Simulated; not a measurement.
# What PBE and r²SCAN cost for K2AuSbCl6

The system is a crystal of composition K2AuSbCl6. A run at the r²SCAN level (10 atoms, 4×4×4 k mesh) finished in 40 s, on 2 threads of an Arm Neoverse V1. Every run below took under a minute.

Cell: 10 atoms, space group Fm-3m, edges of 7.567 Å, angles of 60°, 30.63 Å³ per atom. Single points with forces, stress, Bader charges and fields on a grid, run with an electronic-structure code. Settings: plane waves to 500 eV with PAW; a 4×4×4 k mesh; no spin polarisation. Hardware for each run: 2 threads of an Arm Neoverse V1.

| Method | Gap (eV) | Pressure (GPa) | Largest force (eV/Å) | Wall time |
| --- | --- | --- | --- | --- |
| PBE | 0.20 | 0.0 | 0.046 | 36 s |
| r²SCAN | 0.43 | −0.9 | 0.000 | 40 s |

No ratio is drawn from the two times, since the runs differ in settings. The gap is 0.23 eV wider with r²SCAN than with PBE.

The r²SCAN run was launched with `dft run input.yaml --threads 2 --pin off --max-ram 4096MiB --backend cpu --events-out ev --progress --plain --runs-dir out`.

Times are wall-clock times, each measured once on a host shared with other jobs, which makes it rough. The program was a development build of December 2026, and later builds may differ in speed. Gaps are read on the k mesh, which can miss the band edges. The results hold for the settings shown, and need not be converged.
